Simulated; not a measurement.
# What PBE and r²SCAN cost for BSi6

The system is a crystal of composition BSi6. A run at the r²SCAN level (14 atoms, 6×6×6 k mesh) finished in 17 s, on 1 thread of an AMD EPYC 9R45 (Zen 5).

Cell: 14 atoms, space group R-3, edges of 6.399 Å, angles of 99.5°, 17.85 Å³ per atom. Single points with forces and stress, run with an electronic-structure code. Settings: a 6×6×6 k mesh; no spin polarisation. Each run used 1 thread of an AMD EPYC 9R45 (Zen 5).
- PBE (plane waves to 420 eV with PAW): 9.6 s; no gap, pressure 0.0 GPa, largest force 0.013 eV/Å
- r²SCAN (plane waves to 500 eV with PAW): 17 s; no gap, pressure −1.1 GPa, largest force 0.134 eV/Å

No cost ratio is given, since the runs differ in settings.

The r²SCAN run was launched with `dft run input.yaml --threads 1 --pin off --max-ram 2560MiB --backend cpu --events-out ev --progress --plain --runs-dir out`.

Each time is the wall time of a single run on a host shared with other jobs, which makes it rough. The program was a development build of December 2026, and later builds may differ in speed. The results hold for the settings shown, and need not be converged.
